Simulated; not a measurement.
Zn7Se6 at 4 levels of theory: results, times and hardware

Zn7Se6 has 13 atoms, and is taken here with a charge of +1 and with spin multiplicity 2. A run at the PBE0-D4/def2-TZVP level (624 basis functions) finished in 17 s, on one NVIDIA H100 GPU and 2 threads of an AMD EPYC 7R13 (Zen 3), building on an earlier run. Every run below took under a minute.

Neighbour distances: Se–Se 2.56 Å, Zn–Se 2.34 to 2.51 Å, Zn–Zn 2.45 to 2.85 Å. Single points, computed with an electronic-structure code. Settings: unrestricted; no search from other starts; density fitting; started from an earlier run. Each run used one NVIDIA H100 GPU and 2 threads of an AMD EPYC 7R13 (Zen 3).

Method      Basis                      Energy (hartree)  Wall time
PBE-D4      def2-SVP (409 functions)   −26857.83358      14 s
r²SCAN-D4   def2-TZVP (624 functions)  −26865.27203      22 s
PBE0-D4     def2-TZVP (624 functions)  −26862.01024      17 s
r²SCANh-D4  def2-TZVP (624 functions)  −26865.14413      27 s

No ratio to PBE-D4/def2-SVP is drawn for r²SCAN-D4/def2-TZVP, PBE0-D4/def2-TZVP or r²SCANh-D4/def2-TZVP, since the runs differ in settings.

The PBE0-D4/def2-TZVP run was launched with:
    dft run in.yaml --threads 2 --pin off --events-out ev --progress --plain --max-ram 32768MiB --backend cuda --devices 0, --max-vram 18GiB

Each time is the wall time of a single run on a shared host, where other jobs can slow it. Other jobs may have used the GPU too. The times of the program are those of a development build of December 2026. The results hold for the settings shown, and need not be converged.
